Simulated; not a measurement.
# The cost of calculations on Ge2S5

Ge2S5 has 7 atoms, and is taken here with a charge of −1 and with spin multiplicity 2. A run at the RPA@PBE/def2-SVPD level (211 basis functions) took 33 s, on 4 threads of an Intel Xeon at 2.5 GHz, building on an earlier run. Every run below took under a minute.

Neighbour distances: Ge–S 2.07 to 2.46 Å, S–S 2.02 Å. Single points, computed with an electronic-structure code. Settings: unrestricted. Hardware for each run: 4 threads of an Intel Xeon at 2.5 GHz.

| Method | Basis | Energy (hartree) | Correlation energy (hartree) | Wall time | Notes |
| --- | --- | --- | --- | --- | --- |
| PBE-D4 | def2-SVP (154 functions) | −6142.63008 | – | 24 s | started from an earlier run |
| r²SCAN-D4 | def2-SVP (154 functions) | −6143.95364 | – | 24 s | no search from other starts; started from an earlier run |
| HF | STO-3G (81 functions) | −6069.40524 | – | 7.0 s | no search from other starts |
| PBE0-D4 | def2-SVP (154 functions) | −6142.88093 | – | 16 s | no search from other starts; started from an earlier run |
| MP2 | def2-SVPD (211 functions) | −6138.60720 | −1.11452 | 38 s | 43 frozen orbitals; no search from other starts; started from an earlier run |
| RPA@PBE | def2-SVPD (211 functions) | −6139.11778 | −1.72907 | 33 s | 43 frozen orbitals; no search from other starts; started from an earlier run |

No ratio to PBE-D4/def2-SVP is drawn for the higher levels, since the runs differ in settings.

The RPA@PBE/def2-SVPD run was launched with `dft run in.yaml --threads 4 --pin off --events-out ev --progress --plain --max-ram 4787MiB`.

Times are wall-clock times, each measured once on a host shared with other jobs, which makes it rough. The times of the program are those of a development build of December 2026. Unless noted, its times include a search for a lower state from other starts. Results belong to these settings; their convergence is not shown here.
